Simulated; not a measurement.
# What PBE and r²SCAN cost for PbP2

The system is a crystal of composition PbP2. A run at the r²SCAN level (3 atoms, 18×18×8 k mesh) took 68 s, on 1 thread of an Intel Xeon 6975P-C (Granite Rapids). Every run below took under five minutes.

Cell: 3 atoms, space group P-3m1, edges of 3.381, 3.381 and 6.723 Å, angles of 90°, 90° and 120°, 22.18 Å³ per atom. Single points with forces, stress, bands on a path, DOS, Bader charges and populations, run with an electronic-structure code. Settings: an 18×18×8 k mesh; no spin polarisation. Hardware for each run: 1 thread of an Intel Xeon 6975P-C (Granite Rapids).

| Method | Basis | Gap (eV) | Pressure (GPa) | Largest force (eV/Å) | Wall time | Notes |
| --- | --- | --- | --- | --- | --- | --- |
| PBE | PAW, 420 eV | none | 0.0 | 0.003 | 45 s | also fields on a grid |
| r²SCAN | PAW, 500 eV | none | −1.0 | 0.236 | 68 s |  |

No cost ratio is given, since the runs differ in settings.

The r²SCAN run was launched with `dft run input.yaml --threads 1 --pin off --max-ram 2560MiB --backend cpu --events-out ev --progress --plain --runs-dir out`.

Times are wall-clock times, each measured once on a shared host, where other jobs can slow it. The times of the program are those of a development build of December 2026. Results belong to these settings; their convergence is not shown here.
